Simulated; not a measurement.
# The cost of calculations on Y32N31I

The system is a supercell of composition Y32N31I with a charge of +1 per cell. A run at the HSE06 level (64 atoms, 1×1×1 shifted k mesh) needed 83 s, on one NVIDIA GB300 GPU and 8 threads of an Arm Neoverse V2. Every run below took under five minutes.

Cell: 64 atoms, edges of 9.713 Å, angles of 90°, 14.32 Å³ per atom. Single points with forces, populations and analysis of states, computed with an electronic-structure code. Settings: a 1×1×1 shifted k mesh; spin-polarised; symmetry off. Each run used one NVIDIA GB300 GPU and 8 threads of an Arm Neoverse V2.

| Method | Basis | Gap (eV) | Largest force (eV/Å) | Net moment (μB) | Wall time |
| --- | --- | --- | --- | --- | --- |
| r²SCAN | PAW, 500 eV | 0.01 | 0.128 | 0.92 | 11 s |
| HSE06 | PAW, 420 eV | 0.26 | 0.182 | 1.00 | 83 s |

No cost ratio is given, since the runs differ in settings. At one k point in this cell, the results of HSE06 may be off.

The HSE06 run was launched with `dft run in.yaml --threads 8 --pin off --max-ram 118750MiB --runs-dir r --events-out ev --progress --plain --backend cuda --devices 0,`.

Times are wall-clock times, each measured once on a host shared with other jobs, which makes it rough. Other jobs may have used the GPU too. The times of the program are those of a development build of December 2026. With spin, its times can include a search for a lower state. Gaps lie between the cell's highest filled and lowest empty level on the k mesh. The results hold for the settings shown, and need not be converged.
